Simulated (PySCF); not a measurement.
# What revPBE and CAM-B3LYP cost for USO

USO has 3 atoms, and is taken here with a charge of +2 and with spin multiplicity 1. A run at the CAM-B3LYP level (119 basis functions) finished in 12 s in PySCF, on 2 threads of an Intel Xeon Platinum 8488C (Sapphire Rapids), building on an earlier run. Every run below took under a minute.

Neighbour distances: U–S 2.18 Å, U–O 1.69 Å. Single points with forces, computed with PySCF 2.14.0. Settings: U Stuttgart RSC 1997 with ECP60, O def2-SVP, S def2-SVP (119 functions); density fitting; started from an earlier run. Each run used 2 threads of an Intel Xeon Platinum 8488C (Sapphire Rapids).
- revPBE: 12 s; energy −949.44519 hartree, HOMO–LUMO gap 0.49 eV
- TPSS: 14 s; energy −949.32835 hartree, HOMO–LUMO gap 0.61 eV
- HF: 5.4 s; energy −946.71926 hartree, HOMO–LUMO gap 11.67 eV
- CAM-B3LYP: 12 s; energy −949.36339 hartree, HOMO–LUMO gap 6.64 eV

No ratio to revPBE is drawn for TPSS or CAM-B3LYP, because of a start from an earlier run.

The CAM-B3LYP run was launched with `OMP_NUM_THREADS=2 python run.py`.

Times are wall-clock times, each measured once on a host shared with other jobs, which makes it rough. Results belong to these settings; their convergence is not shown here.
